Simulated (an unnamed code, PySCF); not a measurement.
# C8H4N2 at 13 levels of theory: results, times and hardware

C8H4N2 (SMILES N#Cc1cccc(C#N)c1) has 14 atoms, and is taken here as neutral and with spin multiplicity 1. A run at the CCSD(T)/def2-TZVPP level (366 basis functions) took 42 s in the unnamed code, on one NVIDIA H100 GPU and 2 threads of an AMD EPYC 7R13 (Zen 3).

Neighbour distances: C–N 1.15 Å, C–C 1.38 to 1.43 Å, C–H 1.08 Å. Single points, run with the unnamed code. Each run used one NVIDIA H100 GPU and 2 threads of an AMD EPYC 7R13 (Zen 3).

| Method | Basis | Energy (hartree) | Correlation energy (hartree) | HOMO–LUMO gap (eV) | Dipole (D) | Wall time | Notes |
| --- | --- | --- | --- | --- | --- | --- | --- |
| LDA | def2-TZVPP (366 functions) | −413.19118 | – | 4.14 | – | 6.5 s |  |
| revPBE-D4 | def2-TZVPP (366 functions) | −416.82605 | – | 4.17 | – | 5.5 s |  |
| B97M-V | def2-TZVPP (366 functions) | −416.89031 | – | 4.51 | – | 10 s |  |
| r²SCAN-D4 | def2-TZVPP (366 functions) | −416.65046 | – | 4.46 | 4.40 | 8.0 s | also forces |
| HSE06-D4 | def2-TZVPP (366 functions) | −416.37581 | – | 5.23 | – | 8.5 s |  |
| PBE0-D4 | def2-TZVPP (366 functions) | −416.39863 | – | 5.99 | – | 10 s |  |
| r²SCANh-D4 | def2-TZVPP (366 functions) | −416.62605 | – | 5.14 | – | 7.0 s |  |
| B2PLYP | def2-TZVPP (366 functions) | −416.54960 | – | – | – | 8.0 s | 10 frozen orbitals |
| MP2 | def2-QZVPP (690 functions) | −416.01930 | −1.69110 | – | – | 16 s | 10 frozen orbitals |
| RPA@PBE | def2-TZVPP (366 functions) | −416.66876 | −2.44422 | – | – | 8.0 s | 10 frozen orbitals |
| CCSD(T) | def2-TZVPP (366 functions) | −416.00014 | −1.68793 | – | – | 42 s | 10 frozen orbitals |

No ratio to LDA/def2-TZVPP is drawn for the higher levels, because of different settings or a GPU on a shared host.

Another geometry was used too. Neighbour distances: C–N 1.15 Å, C–C 1.38 to 1.42 Å, C–H 1.08 Å. NMR calculations, computed with PySCF 2.14.0 (with in-house routines). Settings: pcSseg-1 (190 functions); density fitting. Each run used 1 thread of an Arm Neoverse V1.

| Method | Mean C shielding (ppm) | Mean H shielding (ppm) | HOMO–LUMO gap (eV) | Notes |
| --- | --- | --- | --- | --- |
| OPBE | 63.7 | 23.67 | 4.23 | also field gradients and a triplet excitation |
| CAM-B3LYP | 50.7 | 23.71 | 8.25 |  |

The CCSD(T)/def2-TZVPP run was launched with `dft run in.yaml --threads 2 --pin off --events-out ev --progress --plain --max-ram 32768MiB --backend cuda --devices 0, --max-vram 18GiB`.

Each time is the wall time of a single run on a shared host, where other jobs can slow it. Other jobs may have used the GPU too. The times of the unnamed code are those of a development build of December 2026. Unless noted, its times include a search for a lower state from other starts. The results hold for the settings shown, and need not be converged.
